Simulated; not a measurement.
# Timings for ZnAl47N47: PBE, HSE06 and more

The system is a supercell of composition ZnAl47N47 with a charge of +2 per cell. A run at the HSE06 level (95 atoms, 1×1×1 shifted k mesh) took 29 s, on one NVIDIA GB300 GPU and 8 threads of an Arm Neoverse V2. Every run below took under a minute.

Cell: 95 atoms, edges of 9.341, 10.787 and 9.967 Å, angles of 90°, 10.57 Å³ per atom. Single points with forces, populations and analysis of states, run with an electronic-structure code. Settings: a 1×1×1 shifted k mesh; no spin polarisation; symmetry off.

| Method | Basis | Gap (eV) | Largest force (eV/Å) | Wall time | Hardware |
| --- | --- | --- | --- | --- | --- |
| PBE | PAW, 420 eV | 2.03 | 0.184 | 3.6 s | 1 × NVIDIA H100 + 4 threads, AMD EPYC 7R13 (Zen 3) |
| r²SCAN | PAW, 500 eV | 2.33 | 0.158 | 5.4 s | 1 × NVIDIA H100 + 4 threads, AMD EPYC 7R13 (Zen 3) |
| HSE06 | PAW, 420 eV | 3.07 | 0.270 | 29 s | 1 × NVIDIA GB300 + 8 threads, Arm Neoverse V2 |

No ratio to PBE is drawn for r²SCAN or HSE06, since the runs differ in hardware or settings. From PBE to HSE06 the gap goes from 2.03 to 3.07 eV.

The r²SCAN run was launched with `dft run in.yaml --threads 4 --pin off --max-ram 42750MiB --runs-dir r --events-out ev --progress --plain --backend cuda --devices 0, --max-vram 37GiB`.

Times are wall-clock times, each measured once on a shared host, where other jobs can slow it. Other jobs may have used the GPU too. The program was a development build of December 2026, and later builds may differ in speed. Gaps lie between the cell's highest filled and lowest empty level on the k mesh. Results belong to these settings; their convergence is not shown here.
